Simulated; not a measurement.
# Timings for SnH5O3Cl: r²SCAN and PBE0

SnH5O3Cl has 10 atoms, and is taken here as neutral and with spin multiplicity 1. A geometry optimisation at the PBE0-D4/def2-SVP level (111 basis functions) finished in 44 s, on 4 threads of an Arm Neoverse V2. Every run below took under five minutes.

Neighbour distances at the start: Sn–Cl 2.32 Å, Sn–O 1.96 to 1.97 Å, O–H 0.97 Å, H–H 0.72 Å. No bond of normal length joins SnH3O3Cl and H2, which come within 2.22 Å. Geometry optimisation, computed with an electronic-structure code. Settings: def2-SVP (111 functions); core potential. PBE0-D4 took 44 s on 4 threads of an Arm Neoverse V2. Result: energy −902.51563 hartree, dipole 1.63 D.

Neighbour distances at the start: Sn–Cl 2.39 Å, Sn–O 1.97 to 1.98 Å, O–H 0.97 Å, H–H 0.72 Å. No bond of normal length joins SnH3O3Cl and H2, which come within 2.31 Å. Geometry optimisation, run with an electronic-structure code. Settings: def2-SVP (111 functions); core potential. r²SCAN took 92 s on 4 threads of an Arm Neoverse V2. Result: energy −902.84079 hartree, dipole 1.26 D.

The PBE0-D4 run was launched with `dft run input.yaml --threads 4 --pin off --max-ram 5120MiB --backend cpu --events-out ev --progress --plain --runs-dir out`.

Times are wall-clock times, each measured once on a shared host, where other jobs can slow it. The times of the program are those of a development build of December 2026. Unless noted, its times include a search for a lower state from other starts. The results hold for the settings shown, and need not be converged.
